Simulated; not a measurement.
# Timings for C3H10AlN: ωB97X and B2GP-PLYP

C3H10AlN (SMILES C[CH](C)[AlH][NH2]) has 15 atoms, and is taken here as neutral and with spin multiplicity 3, which need not be its ground state. A run at the B2GP-PLYP/6-31++G** level (154 basis functions) finished in 74 s, on 2 threads of an AMD EPYC 7R13 (Zen 3). Every run below took under five minutes.

Neighbour distances include: Al–N 1.77 Å, Al–C 1.97 Å, C–C 1.53 Å, Al–H 1.59 Å. Single points, run with an electronic-structure code.

| Method | Basis | Energy (hartree) | Wall time | Hardware | Notes |
| --- | --- | --- | --- | --- | --- |
| ωB97X | pcseg-2 (294 functions) | −417.37754 | 41 s | 1 × NVIDIA H100 + 2 threads, AMD EPYC 7R13 (Zen 3) | restricted open-shell |
| B2GP-PLYP | 6-31++G** (154 functions) | −416.93449 | 74 s | 2 threads, AMD EPYC 7R13 (Zen 3) | 9 frozen orbitals; unrestricted; also forces |

No cost ratio is given, since the runs differ in hardware and settings.

The B2GP-PLYP/6-31++G** run was launched with `dft run in.yaml --threads 2 --pin off --events-out ev --progress --plain --max-ram 32768MiB --backend cpu`.

Times are wall-clock times, each measured once on a shared host, where other jobs can slow it. Other jobs may have used the GPU too. The program was a development build of December 2026, and later builds may differ in speed. Unless noted, its times include a search for a lower state from other starts. The results hold for the settings shown, and need not be converged.
